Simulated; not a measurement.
C2H2SiSn: results and run times by method

C2H2SiSn (SMILES C1=[C]2[SnH]=[Si]12) has 6 atoms, and is taken here as neutral and with spin multiplicity 1. A run at the r²SCAN-D4/def2-SVP level (82 basis functions) took 1.5 s, on 2 threads of an Arm Neoverse V1. Every run below took under ten seconds.

Neighbour distances include: Sn–Si 2.72 Å, Sn–C 2.22 Å, Si–C 1.93 to 2.12 Å, C–C 1.28 Å. Single points, run with an electronic-structure code. Hardware for each run: 2 threads of an Arm Neoverse V1.

Method     Basis                    Energy (hartree)  Wall time  Notes
r²SCAN-D4  def2-SVP (82 functions)  −580.95225        1.5 s      no search from other starts; core potential
HF         STO-3G (48 functions)    −6324.70220       0.38 s

No ratio is drawn from the two times, since the runs differ in settings.

The r²SCAN-D4/def2-SVP run was launched with:
    dft run input.yaml --threads 2 --pin off --max-ram 4350MiB --events-out events.jsonl --progress --plain --runs-dir runs

Times are wall-clock times, each measured once on a shared host, where other jobs can slow it. The times of the program are those of a development build of December 2026. Unless noted, its times include a search for a lower state from other starts. The results hold for the settings shown, and need not be converged.
